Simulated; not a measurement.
# How long does HSE06 take for Ge2H6O7?

Ge2H6O7 has 15 atoms, and is taken here with a charge of −1 and with spin multiplicity 2. A run at the HSE06-D4/def2-SVP level (192 basis functions) took 14 s, on 4 threads of an Arm Neoverse V1, building on an earlier run.

Neighbour distances: Ge–O 1.77 to 1.86 Å, O–O 1.47 to 1.48 Å, Ge–H 1.53 Å, O–H 0.98 to 1.00 Å. Single points, computed with an electronic-structure code. Settings: def2-SVP (192 functions); unrestricted; no search from other starts. Each one ran with 4 threads of an Arm Neoverse V1.

| Method | Energy (hartree) | Wall time | Notes |
| --- | --- | --- | --- |
| PBE-D4 | −4682.04303 | 8.0 s | started from an earlier run |
| HSE06-D4 | −4682.08632 | 14 s | started from an earlier run |
| PBE0-D4 | −4682.10710 | 16 s |  |

No ratio to PBE-D4 is drawn for HSE06-D4 or PBE0-D4, because of different settings or a start from an earlier run. The highest filled level lies above zero in at least one run, where the extra charge is then held only by the finite basis.

The HSE06-D4 run was launched with `dft run in.yaml --threads 4 --pin off --events-out ev --progress --plain --max-ram 4787MiB`.

Times are wall-clock times, each measured once on a shared host, where other jobs can slow it. The times of the program are those of a development build of December 2026. The results hold for the settings shown, and need not be converged.
